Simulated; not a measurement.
# What PBE and CCSD(T) cost for Ag2S

Ag2S has 3 atoms, and is taken here with a charge of +1 and with spin multiplicity 2. A run at the CCSD(T)/def2-TZVP level (117 basis functions) needed 34 s, on 4 threads of an Arm Neoverse V1, building on an earlier run. Every run below took under a minute.

Neighbour distances: Ag–S 2.35 Å. Single points, computed with an electronic-structure code. Settings: unrestricted; core potential. Hardware for each run: 4 threads of an Arm Neoverse V1.

| Method | Basis | Energy (hartree) | Correlation energy (hartree) | Wall time | Notes |
| --- | --- | --- | --- | --- | --- |
| BLYP-D4 | def2-TZVP (117 functions) | −691.89526 | – | 2.5 s | no search from other starts; started from an earlier run |
| PBE-D4 | def2-TZVP (117 functions) | −691.80714 | – | 2.1 s | no search from other starts; started from an earlier run |
| B97M-V | def2-TZVP (117 functions) | −691.82417 | – | 9.0 s | no search from other starts; started from an earlier run |
| r²SCAN-D4 | def2-TZVP (117 functions) | −692.01964 | – | 5.5 s | no search from other starts; started from an earlier run |
| HF | def2-TZVP (117 functions) | −689.60536 | – | 1.4 s | no search from other starts; started from an earlier run |
| B3LYP-D4 | def2-TZVP (117 functions) | −692.07570 | – | 2.8 s | no search from other starts; started from an earlier run |
| PBE0-D4 | def2-TZVP (117 functions) | −691.80446 | – | 5.5 s | started from an earlier run; also forces |
| r²SCANh-D4 | def2-TZVP (117 functions) | −691.98685 | – | 6.0 s | no search from other starts; started from an earlier run |
| B2GP-PLYP | def2-mTZVP (88 functions) | −691.19282 | – | 3.7 s | 5 frozen orbitals; no search from other starts |
| RPA@PBE | def2-TZVP (117 functions) | −690.99789 | −1.46512 | 3.4 s | 5 frozen orbitals; no search from other starts; started from an earlier run |
| CCSD(T) | def2-TZVP (117 functions) | −690.66130 | −1.05594 | 34 s | 5 frozen orbitals; no search from other starts; started from an earlier run |

No ratio to PBE-D4/def2-TZVP is drawn for the higher levels, because of different settings or a start from an earlier run.

The CCSD(T)/def2-TZVP run was launched with `dft run in.yaml --threads 4 --pin off --events-out ev --progress --plain --max-ram 3916MiB`.

Each time is the wall time of a single run on a host shared with other jobs, which makes it rough. The program was a development build of December 2026, and later builds may differ in speed. Unless noted, its times include a search for a lower state from other starts. Results belong to these settings; their convergence is not shown here.
